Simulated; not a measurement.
Timings for Sr5AlO2: PBE and r²SCAN

The system is a crystal of composition Sr5AlO2. A run at the r²SCAN level (8 atoms, 8×6×4 k mesh) finished in 2.0 min, on 1 thread of an AMD EPYC 7R43 (Zen 3). Every run below took under five minutes.

Cell: 8 atoms, space group Pmm2, edges of 4.325, 5.219 and 11.054 Å, angles of 90°, 31.19 Å³ per atom. Single points with forces and stress, computed with an electronic-structure code. Settings: no spin polarisation. Each run used 1 thread of an AMD EPYC 7R43 (Zen 3).

Method  Basis        k mesh  Gap (eV)  Pressure (GPa)  Largest force (eV/Å)  Wall time
PBE     PAW, 420 eV  6×4×2   none      0.0             0.048                 16 s
r²SCAN  PAW, 500 eV  8×6×4   none      −0.3            0.107                 2.0 min

No cost ratio is given, since the runs differ in settings.

The r²SCAN run was launched with:
    dft run input.yaml --threads 1 --pin off --max-ram 2560MiB --backend cpu --events-out ev --progress --plain --runs-dir out

Times are wall-clock times, each measured once on a shared host, where other jobs can slow it. The program was a development build of December 2026, and later builds may differ in speed. The results hold for the settings shown, and need not be converged.
